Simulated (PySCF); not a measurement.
# Timings for BSiH3OF2: RPA@PBE and G₀W₀@PBE0

The system is BSiH3OF2 in a periodic box. A run at the G₀W₀@PBE0 level (8 atoms, 1×1×1 k mesh) took 2.6 min in PySCF, on 2 threads of an Intel Xeon at 2.5 GHz (Skylake/Cascade Lake), building on an earlier run. Every run below took under five minutes.

Cell: 8 atoms, edges of 12.000, 14.000 and 12.000 Å, angles of 90°. Single points, computed with PySCF 2.14.0. Settings: Gaussian basis pob-tzvp-rev2 (all-electron); a 1×1×1 k mesh; no spin polarisation; integrals read from an earlier run. Hardware for each run: 2 threads of an Intel Xeon at 2.5 GHz (Skylake/Cascade Lake).

| Method | Gap (eV) | Correlation energy (eV/atom) | Wall time | Notes |
| --- | --- | --- | --- | --- |
| RPA@PBE | – | −3.903 | 2.7 min | 9 frozen bands; time includes a second solve with a finite-size correction |
| G₀W₀@PBE0 | 15.30 | – | 2.6 min | 9 frozen bands |

No cost ratio is given, because of a start from an earlier run. The 15.30 eV of G₀W₀@PBE0 is a quasiparticle gap; its starting point has 10.47 eV.

The G₀W₀@PBE0 run was launched with `OMP_NUM_THREADS=2 python -u run.py > log`.

Times are wall-clock times, each measured once on a host shared with other jobs, which makes it rough. Gaps lie between the cell's highest filled and lowest empty level on the k mesh. Results belong to these settings; their convergence is not shown here.
